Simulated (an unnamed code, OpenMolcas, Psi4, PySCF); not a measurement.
# Timings for BNH3OF: PBE, CCSD(T) and more

BNH3OF has 7 atoms, and is taken here as neutral and with spin multiplicity 1. A run at the CCSD(T)/def2-TZVPP level (166 basis functions) took 21 s in the unnamed code, on 2 threads of an Intel Xeon 6975P-C (Granite Rapids).

Neighbour distances include: B–F 1.34 Å, B–O 1.36 Å, B–N 1.41 Å, O–H 0.96 Å. Single points, run with the unnamed code. Hardware for each run: 2 threads of an Intel Xeon 6975P-C (Granite Rapids).

| Method | Basis | Energy (hartree) | Correlation energy (hartree) | HOMO–LUMO gap (eV) | Wall time | Notes |
| --- | --- | --- | --- | --- | --- | --- |
| BLYP-D4 | def2-TZVPP (166 functions) | −256.71056 | – | – | 1.2 s |  |
| PBE-D4 | def2-TZVPP (166 functions) | −256.47127 | – | – | 1.1 s |  |
| B97M-V | def2-TZVPP (166 functions) | −256.69417 | – | – | 5.0 s |  |
| r²SCAN-D4 | def2-TZVPP (166 functions) | −256.62884 | – | – | 1.6 s |  |
| B3LYP-D4 | def2-TZVPP (166 functions) | −256.76566 | – | – | 1.1 s |  |
| PBE0-D4 | def2-TZVPP (166 functions) | −256.48069 | – | 8.52 | 1.6 s |  |
| ωB97M-V | def2-TZVPP (166 functions) | −256.67629 | – | – | 4.1 s |  |
| PBE-QIDH | def2-TZVPP (166 functions) | −256.44813 | – | – | 2.9 s | 4 frozen orbitals |
| MP2 | def2-QZVPP (318 functions) | −256.34344 | −0.86186 | – | 12 s | 4 frozen orbitals |
| RPA@PBE | def2-TZVPP (166 functions) | −256.64842 | −1.22093 | – | 2.9 s | 4 frozen orbitals |
| CCSD(T) | def2-TZVPP (166 functions) | −256.30508 | −0.83564 | – | 21 s | 4 frozen orbitals |

On like hardware and at like settings, PBE-QIDH/def2-TZVPP took about 2.5 times as long as PBE-D4/def2-TZVPP, RPA@PBE/def2-TZVPP about 2.5 times and CCSD(T)/def2-TZVPP about 18 times. No ratio to PBE-D4/def2-TZVPP is drawn for MP2/def2-QZVPP, since the runs differ in settings.

Neighbour distances include: B–F 1.34 Å, B–O 1.36 Å, B–N 1.41 Å, O–H 0.96 Å. Single points, run with Psi4 1.11. Settings: 6-311+G** (106 functions).

| Method | Energy (hartree) | Correlation energy (hartree) | HOMO–LUMO gap (eV) | Dipole (D) | Hardware | Notes |
| --- | --- | --- | --- | --- | --- | --- |
| PBE | −256.43538 | – | 5.69 | 3.68 | 1 thread, AMD EPYC 7R43 (Zen 3) | also forces |
| r²SCAN | −256.59337 | – | 6.76 | 3.73 | 1 thread, Intel Xeon Platinum 8375C (Ice Lake) | also forces |
| HF | −255.42935 | – | 13.04 | 3.93 | 1 thread, Intel Xeon Platinum 8259CL (Cascade Lake) | also forces |
| HSE06 | −256.46707 | – | 7.13 | 3.78 | 1 thread, Intel Xeon Platinum 8259CL (Cascade Lake) | also forces |
| DSD-PBEP86 | −256.27485 | – | – | – | 1 thread, Intel Xeon Platinum 8375C (Ice Lake) | 4 frozen orbitals; density fitting for correlation |
| MP2 | −256.10569 | −0.67634 | – | – | 1 thread, Intel Xeon Platinum 8259CL (Cascade Lake) | 4 frozen orbitals |
| MP3 | −256.11033 | −0.68098 | – | – | 1 thread, Intel Xeon Platinum 8375C (Ice Lake) | 4 frozen orbitals |
| CCSD | −256.12002 | −0.69067 | – | – | 1 thread, Intel Xeon Platinum 8259CL (Cascade Lake) | 4 frozen orbitals |

MP2 gives 98 % of the correlation energy of CCSD.

The geometry is the same as just above. Single points, computed with PySCF 2.14.0. Settings: 6-311+G** (106 functions). Each one ran with 1 thread of an Intel Xeon at 2.7 GHz.

| Method | Energy (hartree) | Correlation energy (hartree) | HOMO–LUMO gap (eV) | Dipole (D) | Notes |
| --- | --- | --- | --- | --- | --- |
| PBE | −256.43538 | – | 5.69 | 3.68 |  |
| r²SCAN | −256.59337 | – | 6.76 | 3.73 |  |
| B3LYP | −256.72643 | – | 7.28 | 3.77 |  |
| B2PLYP | −256.51565 | – | – | – | 4 frozen orbitals |
| CCSD(T) | −256.13991 | −0.71056 | – | – | 4 frozen orbitals |

The geometry is the same as just above. Single points, run with OpenMolcas 26.06. Settings: 6-311+G** (106 functions). Each run used 1 thread of an Arm Neoverse V2.

| Method | Energy (hartree) | Correlation energy (hartree) | HOMO–LUMO gap (eV) | Dipole (D) | Notes |
| --- | --- | --- | --- | --- | --- |
| PBE | −256.43538 | – | 5.69 | 3.68 | also forces |
| r²SCAN | −256.59336 | – | 6.76 | 3.73 | also forces |
| HF | −255.42935 | – | 13.04 | 3.93 | also forces |
| PBE0 | −256.44335 | – | 7.84 | 3.78 | also forces |
| B2PLYP | −256.51565 | – | – | – | 4 frozen orbitals |
| MP2 | −256.10569 | −0.67634 | – | – | 4 frozen orbitals |
| CCSD(T) | −256.13991 | −0.71056 | – | – | 4 frozen orbitals; Cholesky decomposition |

The CCSD(T)/def2-TZVPP run was launched with `dft run in.yaml --threads 2 --pin off --events-out ev --progress --plain --max-ram 4352MiB`.

Each time is the wall time of a single run on a shared host, where other jobs can slow it. The times of the unnamed code are those of a development build of December 2026. Unless noted, its times include a search for a lower state from other starts. Results belong to these settings; their convergence is not shown here.
